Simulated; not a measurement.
MgSiH at 14 levels of theory: results, times and hardware

MgSiH has 3 atoms, and is taken here with a charge of +1 and with spin multiplicity 3, which need not be its ground state. A run at the CCSD(T)/def2-QZVPP level (163 basis functions) needed 30 s, on 4 threads of an Arm Neoverse V1. Every run below took under a minute.

Neighbour distances: Mg–Si 2.61 Å, Mg–H 1.71 Å. Single points, run with an electronic-structure code.

Method    Basis                       Energy (hartree)  Correlation energy (hartree)  Wall time  Hardware                    Notes
PBE       6-31G (28 functions)        −489.45834        –                             3.8 s      1 thread, Arm Neoverse V2   unrestricted
r²SCAN    6-31G (28 functions)        −489.67436        –                             7.0 s      1 thread, Arm Neoverse V2   unrestricted
HF        6-31G (28 functions)        −488.74348        –                             0.37 s     1 thread, Arm Neoverse V2   unrestricted
B3LYP     6-31G (28 functions)        −489.77551        –                             1.6 s      1 thread, Arm Neoverse V2   unrestricted
PBE0      6-31G (28 functions)        −489.50371        –                             1.3 s      1 thread, Arm Neoverse V2   unrestricted
ωB97M-V   6-31G (28 functions)        −489.70005        –                             7.5 s      1 thread, Arm Neoverse V2   unrestricted
PBE-QIDH  6-31G (28 functions)        −489.29991        –                             1.3 s      1 thread, Arm Neoverse V2   10 frozen orbitals; unrestricted
MP2       6-31G* (40 functions)       −488.81987        −0.06223                      0.51 s     1 thread, Arm Neoverse V2   10 frozen orbitals; unrestricted; also forces
RPA@PBE   6-31G (28 functions)        −488.83904        −0.11376                      4.8 s      1 thread, Arm Neoverse V2   10 frozen orbitals; unrestricted
CCSD(T)   6-31G (28 functions)        −488.79517        −0.05169                      0.76 s     1 thread, Arm Neoverse V2   10 frozen orbitals; unrestricted
CCSD(T)   def2-QZVPP (163 functions)  −488.92757        −0.11959                      30 s       4 threads, Arm Neoverse V1  10 frozen orbitals; unrestricted
CCSDT     6-31G (28 functions)        −488.79550        −0.05318                      3.0 s      1 thread, Arm Neoverse V2   10 frozen orbitals; restricted open-shell; also forces
CCSDT(Q)  6-31G (28 functions)        −488.79554        −0.05205                      2.1 s      1 thread, Arm Neoverse V2   10 frozen orbitals; unrestricted
CCSDTQ    6-31G (28 functions)        −488.79555        −0.05206                      8.0 s      1 thread, Arm Neoverse V2   10 frozen orbitals; unrestricted
full CI   6-31G (28 functions)        −488.79554        –                             1.4 s      1 thread, Arm Neoverse V2   10 frozen orbitals; restricted open-shell

No ratio to PBE/6-31G is drawn for the higher levels, because of different hardware or settings or searches for a lower state. CCSDTQ/6-31G lies 0.38 millihartree below CCSD(T)/6-31G.

The CCSD(T)/def2-QZVPP run was launched with:
    dft run in.yaml --threads 4 --pin off --events-out ev --progress --plain --max-ram 9574MiB

Each time is the wall time of a single run on a shared host, where other jobs can slow it. The times of the program are those of a development build of December 2026. Unless noted, its times include a search for a lower state from other starts. Results belong to these settings; their convergence is not shown here.
